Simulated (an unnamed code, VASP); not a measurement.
How long does r²SCAN take for ScRe?

The system is a crystal of composition ScRe. A relaxation of cell and atoms at the r²SCAN level (2 atoms, 6×6×6 k mesh) finished in 3.3 min in VASP, with 1 MPI rank on an Intel Xeon Platinum 8375C (Ice Lake).

Starting cell: 2 atoms, space group Pm-3m, edges of 3.172 Å, angles of 90°, 15.96 Å³ per atom. Relaxation of cell and atoms, computed with VASP 6.6.1. Settings: plane waves to 660 eV with PAW (Re, Sc_sv); a 6×6×6 k mesh; no spin polarisation. r²SCAN took 3.3 min with 1 MPI rank on an Intel Xeon Platinum 8375C (Ice Lake). Result: relaxed volume 17.16 Å³/atom, no gap.

The time of r²SCAN includes a first relaxation with PBE, which took 80 s.

Starting cell: 2 atoms, space group Pm-3m, edges of 3.152 Å, angles of 90°, 15.65 Å³ per atom. Relaxation of cell and atoms, computed with the unnamed code. Settings: plane waves to 420 eV with PAW; a 6×6×6 k mesh; no spin polarisation; PBEsol. Result: relaxed volume 16.63 Å³/atom, no gap.

Each step of the r²SCAN run was launched with:
    mpirun -np 1 vasp_std > vasp.out

Each time is the wall time of a single run on a host shared with other jobs, which makes it rough. The unnamed code was a development build of December 2026. Results belong to these settings; their convergence is not shown here.
